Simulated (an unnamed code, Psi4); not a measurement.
# C3H4Be at 6 levels of theory: results, times and hardware

C3H4Be has 8 atoms, and is taken here as neutral and with spin multiplicity 3, which need not be its ground state. A run at the MP2/def2-SVPD level (104 basis functions) took 12 s in Psi4, on 1 thread of an Intel Xeon Platinum 8488C (Sapphire Rapids).

Neighbour distances: C–C 1.21 Å, Be–C 1.64 to 1.67 Å, C–H 1.07 to 1.10 Å. Single points, run with the unnamed code. Settings: def2-TZVP (136 functions); unrestricted; no search from other starts. Each run used 4 threads of an Arm Neoverse V1.

| Method | Energy (hartree) | Notes |
| --- | --- | --- |
| PBE-D4 | −131.09100 | started from an earlier run |
| r²SCAN-D4 | −131.20687 | started from an earlier run |
| PBE0-D4 | −131.11357 |  |

No ratio to PBE-D4 is drawn for r²SCAN-D4 or PBE0-D4, because of different settings or a start from an earlier run.

Another geometry was used too. Neighbour distances: C–C 1.21 Å, Be–C 1.66 to 1.72 Å, C–H 1.06 to 1.09 Å. Single points, run with Psi4 1.11. Settings: def2-SVPD (104 functions); unrestricted.

| Method | Energy (hartree) | Correlation energy (hartree) | Dipole (D) | Wall time | Hardware | Notes |
| --- | --- | --- | --- | --- | --- | --- |
| HF | −130.20698 | – | 6.16 | 9.3 s | 1 thread, Intel Xeon Platinum 8488C (Sapphire Rapids) | also forces |
| BHLYP | −131.07014 | – | 2.19 | 3.3 min | 1 thread, Intel Xeon Platinum 8375C (Ice Lake) | also forces |
| MP2 | −130.61504 | −0.40806 | – | 12 s | 1 thread, Intel Xeon Platinum 8488C (Sapphire Rapids) | 3 frozen orbitals |

No ratio to HF is drawn for BHLYP or MP2, since the runs differ in hardware or settings.

The MP2/def2-SVPD run was launched with `python c3h4be_ase.py`.

Times are wall-clock times, each measured once on a host shared with other jobs, which makes it rough. The unnamed code was a development build of December 2026. Results belong to these settings; their convergence is not shown here.
